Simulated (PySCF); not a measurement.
# C5H6F2: results and run times by method

C5H6F2 (SMILES FC(F)C1C=CC1) has 13 atoms, and is taken here as neutral and with spin multiplicity 1. An NMR calculation at the B97-2/pcSseg-1 level (149 basis functions) finished in 14 s in PySCF, on 1 thread of an Arm Neoverse V1. Every run below took under a minute.

Neighbour distances: C–F 1.35 Å, C–C 1.34 to 1.56 Å, C–H 1.09 to 1.11 Å. NMR calculations, run with PySCF 2.14.0 (with in-house routines). Settings: pcSseg-1 (149 functions); density fitting. Hardware for each run: 1 thread of an Arm Neoverse V1.

| Method | Mean C shielding (ppm) | Mean H shielding (ppm) | HOMO–LUMO gap (eV) | Wall time |
| --- | --- | --- | --- | --- |
| LDA | 75.9 | 26.34 | 5.37 | 18 s |
| BP86 | 78.7 | 26.84 | 5.43 | 21 s |
| B97-2 | 85.4 | 27.01 | 7.31 | 14 s |
| BHandHLYP | 84.4 | 27.12 | 9.76 | 14 s |
| WP04 | 71.5 | 27.30 | 6.56 | 15 s |

At the same numerical settings on the same kind of machine, WP04 took about 0.82 times as long as LDA. A ratio under one can come from fewer iterations or a quieter host.

Each time is the wall time of a single run on a shared host, where other jobs can slow it. Results belong to these settings; their convergence is not shown here.
